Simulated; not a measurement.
# The cost of calculations on C5H5ClF2Ti

C5H5ClF2Ti has 14 atoms, and is taken here with a charge of +1 and with spin multiplicity 2. A run at the MP2/def2-QZVPP level (712 basis functions) needed 38 s, on one NVIDIA H100 GPU and 2 threads of an AMD EPYC 7R13 (Zen 3). Every run below took under a minute.

Neighbour distances include: Ti–Cl 2.22 Å, Ti–F 1.77 Å, Ti–C 2.33 to 2.36 Å, C–C 1.40 to 1.42 Å. Single points, computed with an electronic-structure code. Settings: unrestricted. Hardware for each run: one NVIDIA H100 GPU and 2 threads of an AMD EPYC 7R13 (Zen 3).

| Method | Basis | Energy (hartree) | Correlation energy (hartree) | Wall time | Notes |
| --- | --- | --- | --- | --- | --- |
| PBE-D4 | def2-TZVPP (393 functions) | −1702.14937 | – | 19 s |  |
| r²SCAN-D4 | def2-TZVPP (393 functions) | −1702.73430 | – | 19 s |  |
| B3LYP-D4 | def2-TZVPP (393 functions) | −1703.00976 | – | 17 s |  |
| PBE0-D4 | def2-TZVPP (393 functions) | −1702.19199 | – | 13 s |  |
| ωB97M-V | def2-TZVPP (393 functions) | −1702.74219 | – | 36 s |  |
| B2PLYP | def2-TZVPP (393 functions) | −1702.39158 | – | 37 s | 17 frozen orbitals |
| MP2 | def2-TZVPP (393 functions) | −1700.98525 | −1.89702 | 19 s | 17 frozen orbitals |
| MP2 | def2-QZVPP (712 functions) | −1701.17954 | −2.04665 | 38 s | 17 frozen orbitals |

No ratio to PBE-D4/def2-TZVPP is drawn for the higher levels, because of different settings or searches for a lower state.

The MP2/def2-QZVPP run was launched with `dft run in.yaml --threads 2 --pin off --events-out ev --progress --plain --max-ram 22528MiB --backend cuda --devices 0, --max-vram 18GiB`.

Times are wall-clock times, each measured once on a host shared with other jobs, which makes it rough. Other jobs may have used the GPU too. The times of the program are those of a development build of December 2026. Unless noted, its times include a search for a lower state from other starts. The results hold for the settings shown, and need not be converged.
